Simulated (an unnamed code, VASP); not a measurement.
# How long does HSE06 take for Si15Te?

The system is a supercell of composition Si15Te. A run at the HSE06 level (16 atoms, 2×2×2 k mesh) took 19 min in VASP, with 1 MPI rank on an Intel Xeon.

Starting cell: 16 atoms, edges of 7.736 Å, angles of 60°, 20.46 Å³ per atom. Relaxation of the atoms, run with the unnamed code. Settings: plane waves to 420 eV with PAW; a 2×2×2 k mesh; no spin polarisation; PBE. Result: no gap.

Another structure of this composition: 16 atoms, edges of 7.694 Å, angles of 60°, 20.13 Å³ per atom. Single point with forces, stress and fields on a grid, computed with VASP 6.6.1. Settings: plane waves to 400 eV with PAW (Si, Te); a 2×2×2 k mesh; no spin polarisation. HSE06 (PRECFOCK = Fast) took 19 min with 1 MPI rank on an Intel Xeon. Result: no gap, pressure 5.2 GPa, largest force 6.588 eV/Å.

The forces show that the atoms are well away from equilibrium. The time of HSE06 includes a first step with PBE, which took 91 s.

Each step of the HSE06 run was launched with `mpirun -np 1 vasp_std > vasp.out`.

Times are wall-clock times, each measured once on a host shared with other jobs, which makes it rough. The 2×2×2 mesh is coarse, and a denser one would cost more. The results hold for the settings shown, and need not be converged.
